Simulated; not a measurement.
# The cost of calculations on CH2Al

CH2Al has 4 atoms, and is taken here with a charge of +1 and with spin multiplicity 3, which need not be its ground state. A run at the CCSDT(Q)/cc-pVTZ level (92 basis functions) finished in 9.0 s, on one NVIDIA H100 GPU and 2 threads of an AMD EPYC 7R13 (Zen 3). Every run below took under a minute.

Neighbour distances: Al–C 1.84 Å, Al–H 1.58 Å, C–H 1.09 Å. Single points, run with an electronic-structure code.

| Method | Basis | Energy (hartree) | Correlation energy (hartree) | Wall time | Hardware | Notes |
| --- | --- | --- | --- | --- | --- | --- |
| LDA | cc-pVTZ (92 functions) | −279.85464 | – | 1.7 s | 1 × NVIDIA H100 + 2 threads, AMD EPYC 7R13 (Zen 3) | unrestricted |
| PBE | cc-pVTZ (92 functions) | −281.11090 | – | 1.8 s | 1 × NVIDIA H100 + 2 threads, AMD EPYC 7R13 (Zen 3) | unrestricted |
| r²SCAN | cc-pVTZ (92 functions) | −281.25742 | – | 1.8 s | 1 × NVIDIA H100 + 2 threads, AMD EPYC 7R13 (Zen 3) | unrestricted |
| HF | cc-pVTZ (92 functions) | −280.59083 | – | 0.52 s | 1 thread, AMD EPYC 7R13 (Zen 3) | unrestricted |
| B3LYP | cc-pVTZ (92 functions) | −281.33042 | – | 1.8 s | 1 × NVIDIA H100 + 2 threads, AMD EPYC 7R13 (Zen 3) | unrestricted |
| PBE0 | cc-pVTZ (92 functions) | −281.14146 | – | 1.6 s | 1 × NVIDIA H100 + 2 threads, AMD EPYC 7R13 (Zen 3) | unrestricted |
| ωB97M-V | cc-pVTZ (92 functions) | −281.26929 | – | 2.5 s | 1 × NVIDIA H100 + 2 threads, AMD EPYC 7R13 (Zen 3) | unrestricted |
| B2PLYP | cc-pVTZ (92 functions) | −281.15377 | – | 2.4 s | 1 × NVIDIA H100 + 2 threads, AMD EPYC 7R13 (Zen 3) | 6 frozen orbitals; unrestricted |
| RPA@PBE | cc-pVTZ (92 functions) | −280.90566 | −0.33552 | 2.7 s | 1 × NVIDIA H100 + 2 threads, AMD EPYC 7R13 (Zen 3) | 6 frozen orbitals; unrestricted |
| CCSD(T) | cc-pVTZ (92 functions) | −280.78181 | −0.19098 | 3.0 s | 1 × NVIDIA H100 + 2 threads, AMD EPYC 7R13 (Zen 3) | 6 frozen orbitals; unrestricted |
| CCSD(T) | def2-QZVPP (187 functions) | −280.79810 | −0.20017 | 13 s | 4 threads, Arm Neoverse V2 | 6 frozen orbitals; unrestricted |
| CCSDT(Q) | cc-pVTZ (92 functions) | −280.78305 | −0.19221 | 9.0 s | 1 × NVIDIA H100 + 2 threads, AMD EPYC 7R13 (Zen 3) | 6 frozen orbitals; unrestricted |
| CCSDTQ | cc-pVDZ (42 functions) | −280.73085 | −0.16096 | 39 s | 1 × NVIDIA H100 + 2 threads, AMD EPYC 7R13 (Zen 3) | 6 frozen orbitals; unrestricted |
| full CI | 6-31G (26 functions) | −280.62523 | – | 9.0 s | 1 × NVIDIA H100 + 2 threads, AMD EPYC 7R13 (Zen 3) | 6 frozen orbitals; restricted open-shell |

No ratio to PBE/cc-pVTZ is drawn for the higher levels, because of different hardware or settings or searches for a lower state. CCSDT(Q)/cc-pVTZ lies 1.24 millihartree below CCSD(T)/cc-pVTZ.

The CCSDT(Q)/cc-pVTZ run was launched with `dft run in.yaml --threads 2 --pin off --events-out ev --progress --plain --max-ram 16896MiB --backend cuda --devices 0, --max-vram 18GiB`.

Times are wall-clock times, each measured once on a shared host, where other jobs can slow it. Other jobs may have used the GPU too. The times of the program are those of a development build of December 2026. Unless noted, its times include a search for a lower state from other starts. Results belong to these settings; their convergence is not shown here.
